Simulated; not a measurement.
# The cost of calculations on C6H7FGe

C6H7FGe (SMILES C#[C][Ge]1([F])[CH2]C=C[CH2]1) has 15 atoms, and is taken here as neutral and with spin multiplicity 1. A run at the CCSD(T)/def2-SVP level (165 basis functions) finished in 96 s, on 4 threads of an Arm Neoverse V1.

Neighbour distances: Ge–F 1.76 Å, Ge–C 1.90 to 1.96 Å, C–C 1.22 to 1.51 Å, C–H 1.08 to 1.10 Å. Single points, run with an electronic-structure code. Each one ran with 4 threads of an Arm Neoverse V1.

| Method | Basis | Energy (hartree) | Correlation energy (hartree) | Wall time | Notes |
| --- | --- | --- | --- | --- | --- |
| MP2 | def2-TZVPP (363 functions) | −2407.64518 | −1.45186 | 17 s | 16 frozen orbitals |
| CCSD(T) | def2-SVP (165 functions) | −2406.82539 | −1.28294 | 96 s | 16 frozen orbitals |

No cost ratio is given, since the runs differ in settings.

Another geometry was used too. Neighbour distances: Ge–F 1.78 Å, Ge–C 1.92 to 2.00 Å, C–C 1.20 to 1.50 Å, C–H 1.05 to 1.09 Å. Single point, run with an electronic-structure code. Settings: def2-SVP (165 functions); no search from other starts. r²SCAN-D4 took 2.9 s on 4 threads of an Arm Neoverse V1. Result: energy −2408.95542 hartree.

The CCSD(T)/def2-SVP run was launched with `dft run input.yaml --threads 4 --pin off --max-ram 7830MiB --events-out events.jsonl --progress --plain --runs-dir runs`.

Times are wall-clock times, each measured once on a shared host, where other jobs can slow it. The times of the program are those of a development build of December 2026. Unless noted, its times include a search for a lower state from other starts. The results hold for the settings shown, and need not be converged.
